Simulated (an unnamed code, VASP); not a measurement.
The cost of calculations on GaAlSb2

The system is a crystal of composition GaAlSb2. A run at the G₀W₀@PBE level (4 atoms, 4×4×2 k mesh) took 25 min in the unnamed code, on 2 threads of an Arm Neoverse V1.

Cell: 4 atoms, space group P-4m2, edges of 4.358, 4.358 and 6.143 Å, angles of 90°, 29.17 Å³ per atom. Single points, computed with the unnamed code. Settings: no spin polarisation.

Method      Basis        k mesh  Gap (eV)  Pressure (GPa)  Largest force (eV/Å)  Wall time  Hardware                                            Notes
PBE         PAW, 420 eV  6×6×4   0.45      1.5             0.058                 6.3 s      2 threads, Arm Neoverse V1                          also forces, stress and bands on a path
r²SCAN      PAW, 500 eV  6×6×4   0.74      0.0             0.000                 12 s       2 threads, Arm Neoverse V1                          also forces, stress and bands on a path
HSE06       PAW, 420 eV  4×4×2   1.07      0.0             0.036                 43 s       4 threads, Arm Neoverse V1                          also forces, stress, bands on a path and fields on a grid
G₀W₀@HSE06  PAW, 420 eV  4×4×2   1.23      –               –                     11 min     2 threads, Arm Neoverse V1                          438 empty bands; screening to 140 eV; contour deformation
G₀W₀@LDA    PAW, 420 eV  4×4×2   0.83      –               –                     6.7 min    2 threads, Arm Neoverse V1                          438 empty bands; screening to 140 eV; contour deformation
G₀W₀@PBE    PAW, 420 eV  4×4×2   0.85      –               –                     25 min     2 threads, Arm Neoverse V1                          806 empty bands; screening to 210 eV; contour deformation
G₀W₀@PBE0   PAW, 420 eV  4×4×2   1.38      –               –                     53 s       1 × NVIDIA H100 + 2 threads, AMD EPYC 7R13 (Zen 3)  639 empty bands; screening to 180 eV; contour deformation

No ratio to PBE is drawn for the higher levels, since the runs differ in hardware or settings. The 1.23 eV of G₀W₀@HSE06 is a quasiparticle gap; its starting point has 1.07 eV.

The cell is the same as above. Single points with forces and stress, computed with VASP 6.6.1. Settings: a 4×4×4 k mesh; no spin polarisation.

Method  Basis                       Gap (eV)  Pressure (GPa)  Largest force (eV/Å)  Hardware                                         Notes
PBEsol  PAW (Al, Ga_d, Sb), 520 eV  0.38      −0.3            0.030                 1 MPI rank, Intel Xeon 6975P-C (Granite Rapids)  also fields on a grid
r²SCAN  PAW (Al, Ga_d, Sb), 520 eV  0.73      0.2             0.002                 1 MPI rank, AMD EPYC 7R13 (Zen 3)
PBE0    PAW (Al, Ga_d, Sb), 400 eV  1.71      −0.7            0.022                 1 MPI rank, Intel Xeon 6975P-C (Granite Rapids)

The gap is 0.35 eV wider with r²SCAN than with PBEsol.

Starting cell: 4 atoms, space group P-4m2, edges of 4.362, 4.362 and 6.152 Å, angles of 90°, 29.27 Å³ per atom. Relaxation of cell and atoms, run with the unnamed code. Settings: plane waves to 500 eV with PAW; a 6×6×6 k mesh; no spin polarisation. r²SCAN took 2.9 min on 1 thread of an Intel Xeon at 2.5 GHz (Skylake/Cascade Lake). Result: relaxed volume 29.16 Å³/atom, gap 0.74 eV.

The G₀W₀@PBE run was launched with:
    dft run input.yaml --threads 2 --pin off --max-ram 3686MiB --backend cpu --events-out ev --progress --plain --runs-dir out

Each time is the wall time of a single run on a host shared with other jobs, which makes it rough. Other jobs may have used the GPU too. The unnamed code was a development build of December 2026, and later builds may differ in speed. Gaps are read on the k mesh, which can miss the band edges. The results hold for the settings shown, and need not be converged.
